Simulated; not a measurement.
# How long does CCSD(T) take for Tl2H?

Tl2H has 3 atoms, and is taken here with a charge of +1 and with spin multiplicity 3, which need not be its ground state. A run at the CCSD(T)/def2-TZVPP level (114 basis functions) needed 11 s, on 4 threads of an Arm Neoverse V1, building on an earlier run. Every run below took under a minute.

Neighbour distances: Tl–H 1.96 Å. No bond of normal length joins TlH and Tl, which come within 3.64 Å. Single points, run with an electronic-structure code. Settings: unrestricted; no search from other starts; core potential; started from an earlier run. Hardware for each run: 4 threads of an Arm Neoverse V1.

| Method | Basis | Energy (hartree) | Correlation energy (hartree) | Wall time | Notes |
| --- | --- | --- | --- | --- | --- |
| BLYP-D4 | def2-TZVP (106 functions) | −345.33315 | – | 1.4 s |  |
| PBE-D4 | def2-TZVP (106 functions) | −345.43219 | – | 1.1 s |  |
| r²SCAN-D4 | def2-TZVP (106 functions) | −345.51910 | – | 3.1 s |  |
| B3LYP-D4 | def2-TZVP (106 functions) | −345.49364 | – | 1.6 s |  |
| BHLYP-D4 | def2-TZVP (106 functions) | −345.11668 | – | 1.8 s |  |
| r²SCAN0-D4 | def2-TZVP (106 functions) | −345.39993 | – | 3.1 s |  |
| MP2 | def2-TZVP (106 functions) | −344.06754 | −0.69006 | 1.1 s | 8 frozen orbitals |
| RPA@PBE | def2-TZVP (106 functions) | −344.22824 | −0.88599 | 2.2 s | 8 frozen orbitals |
| CCSD(T) | def2-TZVPP (114 functions) | −344.04027 | −0.66260 | 11 s | 8 frozen orbitals |

No ratio to PBE-D4/def2-TZVP is drawn for the higher levels, because of different settings or a start from an earlier run.

The CCSD(T)/def2-TZVPP run was launched with `dft run in.yaml --threads 4 --pin off --events-out ev --progress --plain --max-ram 3916MiB`.

Times are wall-clock times, each measured once on a shared host, where other jobs can slow it. The program was a development build of December 2026, and later builds may differ in speed. Results belong to these settings; their convergence is not shown here.
